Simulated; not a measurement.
# The cost of calculations on C2H3GaS

C2H3GaS (SMILES C=[C]1[S][GaH]1) has 7 atoms, and is taken here as neutral and with spin multiplicity 3, which need not be its ground state. A run at the B97/pcseg-2 level (179 basis functions) finished in 28 s, on 2 threads of an Arm Neoverse V1.

Neighbour distances include: Ga–S 1.92 Å, Ga–C 1.67 Å, C–S 1.55 Å, C–C 1.36 Å. The geometry need not be a minimum. Single point with forces, computed with an electronic-structure code. Settings: pcseg-2 (179 functions); unrestricted; density fitting. B97 took 28 s on 2 threads of an Arm Neoverse V1. Result: energy −2400.68492 hartree, dipole 0.63 D.

Another geometry was used too. Neighbour distances include: Ga–S 2.12 Å, Ga–C 1.82 Å, C–S 1.73 Å, C–C 1.27 Å. The geometry need not be a minimum. Single point with forces, computed with an electronic-structure code. Settings: x2c-TZVPPall (194 functions); unrestricted; no search from other starts; density fitting. RPBE-D4 took 3.9 s on 2 threads of an Arm Neoverse V1. Result: energy −2421.02730 hartree, dipole 1.07 D.

The B97/pcseg-2 run was launched with `dft run in.yaml --threads 2 --pin off --events-out ev --progress --plain --max-ram 4352MiB`.

Times are wall-clock times, each measured once on a host shared with other jobs, which makes it rough. The program was a development build of December 2026, and later builds may differ in speed. Unless noted, its times include a search for a lower state from other starts. Results belong to these settings; their convergence is not shown here.
